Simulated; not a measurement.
# What PBE and HSE06 cost for Si48H16Br2

The system is a slab of composition Si48H16Br2. A run at the HSE06-D3(BJ) level (66 atoms, 1×1×1 k mesh) took 6.1 s, on one NVIDIA H100 GPU and 4 threads of an AMD EPYC 7R13 (Zen 3). Every run below took under ten seconds.

Cell: 66 atoms, edges of 10.862, 10.862 and 23.428 Å, angles of 90°. Single points, run with an electronic-structure code. Settings: a 1×1×1 k mesh; no spin polarisation. Each run used one NVIDIA H100 GPU and 4 threads of an AMD EPYC 7R13 (Zen 3).

| Method | Basis | Gap (eV) | Largest force (eV/Å) | Wall time | Notes |
| --- | --- | --- | --- | --- | --- |
| PBE | PAW, 420 eV | 0.54 | 0.385 | 1.7 s | also forces |
| RPBE | PAW, 420 eV | 0.55 | 0.459 | 1.7 s | also forces |
| r²SCAN | PAW, 500 eV | 0.60 | 0.496 | 3.4 s | also forces |
| HSE06-D3(BJ) | PAW, 420 eV | 0.88 | – | 6.1 s |  |

No ratio to PBE is drawn for r²SCAN or HSE06-D3(BJ), since the runs differ in settings. From PBE to HSE06-D3(BJ) the gap goes from 0.54 to 0.88 eV.

Each time is the wall time of a single run on a host shared with other jobs, which makes it rough. Other jobs may have used the GPU too. The times of the program are those of a development build of December 2026. Gaps lie between the cell's highest filled and lowest empty level on the k mesh. Results belong to these settings; their convergence is not shown here.
